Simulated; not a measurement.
# CH6AlS at 6 levels of theory: results, times and hardware

CH6AlS has 9 atoms, and is taken here with a charge of +1 and with spin multiplicity 1. A run at the CCSD(T)/def2-TZVPP level (199 basis functions) finished in 37 s, on 2 threads of an Arm Neoverse V2. Every run below took under a minute.

Neighbour distances: Al–C 1.83 Å, S–H 1.34 to 1.40 Å, Al–H 1.57 Å, C–H 1.09 to 1.10 Å. No bond of normal length joins CH3Al and H3S, which come within 2.54 Å. Single points, computed with an electronic-structure code. Settings: def2-TZVPP (199 functions). Each one ran with 2 threads of an Arm Neoverse V2.

| Method | Energy (hartree) | Correlation energy (hartree) | HOMO–LUMO gap (eV) | Wall time | Notes |
| --- | --- | --- | --- | --- | --- |
| PBE-D4 | −681.62854 | – | – | 1.9 s |  |
| r²SCAN-D4 | −681.90825 | – | – | 4.2 s |  |
| B3LYP-D4 | −682.04770 | – | – | 2.4 s |  |
| PBE0-D4 | −681.68533 | – | 4.66 | 2.8 s |  |
| ωB97M-V | −681.90844 | – | – | 9.0 s |  |
| CCSD(T) | −680.98375 | −0.51798 | – | 37 s | 11 frozen orbitals |

On like hardware and at like settings, r²SCAN-D4 took about 2.2 times as long as PBE-D4, ωB97M-V about 4.7 times and CCSD(T) about 19 times.

The CCSD(T) run was launched with `dft run in.yaml --threads 2 --pin off --events-out ev --progress --plain --max-ram 4352MiB`.

Each time is the wall time of a single run on a host shared with other jobs, which makes it rough. The program was a development build of December 2026, and later builds may differ in speed. Unless noted, its times include a search for a lower state from other starts. Results belong to these settings; their convergence is not shown here.
